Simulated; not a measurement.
# The cost of calculations on Ta3Te6

Ta3Te6 has 9 atoms, and is taken here as neutral and with spin multiplicity 2. A run at the PBE0-D4/def2-SVP level (252 basis functions) finished in 76 s, on 4 threads of an Arm Neoverse V1, building on an earlier run. Every run below took under five minutes.

Neighbour distances: Ta–Ta 2.49 to 3.09 Å, Ta–Te 2.54 to 2.92 Å, Te–Te 2.78 Å. Single points, computed with an electronic-structure code. Settings: def2-SVP (252 functions); unrestricted; no search from other starts; core potential; started from an earlier run. Each run used 4 threads of an Arm Neoverse V1.

| Method | Energy (hartree) | Dipole (D) | Wall time | Notes |
| --- | --- | --- | --- | --- |
| PBE-D4 | −1779.65890 | 2.72 | 27 s | also forces |
| r²SCAN-D4 | −1780.27422 | – | 67 s |  |
| PBE0-D4 | −1779.59917 | – | 76 s |  |

No ratio to PBE-D4 is drawn for r²SCAN-D4 or PBE0-D4, since the runs differ in settings.

The PBE0-D4 run was launched with `dft run in.yaml --threads 4 --pin off --events-out ev --progress --plain --max-ram 6963MiB`.

Times are wall-clock times, each measured once on a shared host, where other jobs can slow it. The program was a development build of December 2026, and later builds may differ in speed. Results belong to these settings; their convergence is not shown here.
